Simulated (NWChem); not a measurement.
# How long does B3LYP take for C3HNO?

C3HNO (SMILES N#C[C]C=O) has 6 atoms, and is taken here as neutral and with spin multiplicity 3, which need not be its ground state. A run at the B3LYP/6-31G* level (77 basis functions) took 70 s in NWChem, on 1 thread of an Intel Xeon Platinum 8259CL (Cascade Lake). Every run below took under five minutes.

Neighbour distances: C–O 1.21 Å, C–N 1.18 Å, C–C 1.30 to 1.39 Å, C–H 1.13 Å. Single points with forces, run with NWChem 7.3.0. Settings: unrestricted. Each one ran with 1 thread of an Intel Xeon Platinum 8259CL (Cascade Lake).
- HF (3-21G, 47 functions): 4.5 s; energy −242.04182 hartree, dipole 1.32 D
- B3LYP (6-31G*, 77 functions; Cartesian functions): 70 s; energy −244.73979 hartree, dipole 1.25 D

No ratio is drawn from the two times, since the runs differ in settings. ⟨S²⟩ of the unrestricted determinant reaches 2.57, against 2.00 for a pure spin state.

The B3LYP/6-31G* run was launched with `python run.py`.

Times are wall-clock times, each measured once on a host shared with other jobs, which makes it rough. The results hold for the settings shown, and need not be converged.
